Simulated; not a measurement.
# Li2N at 11 levels of theory: results, times and hardware

Li2N has 3 atoms, and is taken here as neutral and with spin multiplicity 4, which need not be its ground state. A run at the RPA@PBE/def2-TZVP level (59 basis functions) took 0.50 s, on 4 threads of an Arm Neoverse V2, building on an earlier run. Every run below took under ten seconds.

Neighbour distances: Li–N 1.91 Å. Single points, run with an electronic-structure code. Settings: unrestricted. Hardware for each run: 4 threads of an Arm Neoverse V2.

| Method | Basis | Energy (hartree) | Correlation energy (hartree) | Wall time | Notes |
| --- | --- | --- | --- | --- | --- |
| LDA | def2-TZVP (59 functions) | −68.95276 | – | 0.25 s | no search from other starts; started from an earlier run |
| PBE-D4 | def2-TZVP (59 functions) | −69.57990 | – | 0.40 s | no search from other starts; started from an earlier run |
| B97M-V | def2-TZVP (59 functions) | −69.73597 | – | 1.4 s | no search from other starts; started from an earlier run |
| r²SCAN-D4 | def2-TZVP (59 functions) | −69.65106 | – | 0.95 s | no search from other starts; started from an earlier run |
| HF | 6-31G (27 functions) | −69.27749 | – | 0.10 s | no search from other starts |
| B3LYP-D4 | 6-31G (27 functions) | −69.68044 | – | 0.30 s | no search from other starts |
| PBE0-D4 | def2-TZVP (59 functions) | −69.59003 | – | 0.65 s | started from an earlier run |
| r²SCAN0-D4 | def2-TZVP (59 functions) | −69.64437 | – | 1.4 s | no search from other starts; started from an earlier run |
| B2PLYP | def2-TZVP (59 functions) | −69.63587 | – | 0.45 s | 1 frozen orbital; no search from other starts; started from an earlier run |
| MP2 | def2-TZVP (59 functions) | −69.51420 | −0.20421 | 0.15 s | 1 frozen orbital; no search from other starts; started from an earlier run |
| RPA@PBE | def2-TZVP (59 functions) | −69.72089 | −0.42616 | 0.50 s | 1 frozen orbital; no search from other starts; started from an earlier run |

No ratio to PBE-D4/def2-TZVP is drawn for the higher levels, because of different settings or a start from an earlier run.

The RPA@PBE/def2-TZVP run was launched with `dft run in.yaml --threads 4 --pin off --events-out ev --progress --plain --max-ram 3916MiB`.

Each time is the wall time of a single run on a shared host, where other jobs can slow it. The program was a development build of December 2026, and later builds may differ in speed. Unless noted, its times include a search for a lower state from other starts. Results belong to these settings; their convergence is not shown here.
